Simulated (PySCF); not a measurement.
# How long does PBE0 take for C9H7P?

C9H7P (SMILES c1ccc2pcccc2c1) has 17 atoms, and is taken here as neutral and with spin multiplicity 1. An NMR calculation at the PBE0/pcSseg-1 level (212 basis functions) finished in 34 s in PySCF, on 1 thread of an Arm Neoverse V1. Every run below took under a minute.

Neighbour distances: C–P 1.71 to 1.78 Å, C–C 1.38 to 1.43 Å, C–H 1.09 to 1.10 Å. NMR calculations, run with PySCF 2.14.0 (with in-house routines). Settings: pcSseg-1 (212 functions); density fitting. Each one ran with 1 thread of an Arm Neoverse V1.
- KT3: 56 s; mean C shielding 52.8 ppm, mean H shielding 23.46 ppm, HOMO–LUMO gap 2.93 eV
- PBE0 (continuum solvent, dichloromethane): 34 s; mean C shielding 41.5 ppm, mean H shielding 22.76 ppm, HOMO–LUMO gap 4.45 eV

No ratio is drawn from the two times, since the runs differ in settings.

Each time is the wall time of a single run on a host shared with other jobs, which makes it rough. Results belong to these settings; their convergence is not shown here.
